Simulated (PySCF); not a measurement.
# What WP04 and PBE0 cost for C6H12OSi2

C6H12OSi2 (SMILES CC[Si]1(O)C=C[SiH2]C=C1) has 21 atoms, and is taken here as neutral and with spin multiplicity 1. An NMR calculation at the PBE0/pcSseg-1 level (227 basis functions) took 1.9 min in PySCF, on 1 thread of an Arm Neoverse N1. Every run below took under five minutes.

Neighbour distances include: Si–O 1.68 Å, Si–C 1.87 Å, C–C 1.35 to 1.53 Å, Si–H 1.50 Å. NMR calculations, run with PySCF 2.14.0 (with in-house routines). Settings: pcSseg-1 (227 functions); density fitting. Hardware for each run: 1 thread of an Arm Neoverse N1.

| Method | Mean C shielding (ppm) | Mean H shielding (ppm) | HOMO–LUMO gap (eV) | Wall time | Notes |
| --- | --- | --- | --- | --- | --- |
| PBE0 | 76.4 | 27.65 | 6.56 | 1.9 min | also field gradients and fields on a grid |
| WP04 | 65.5 | 28.25 | 5.77 | 88 s |  |

No cost ratio is given, since the runs differ in settings.

Times are wall-clock times, each measured once on a host shared with other jobs, which makes it rough. The results hold for the settings shown, and need not be converged.
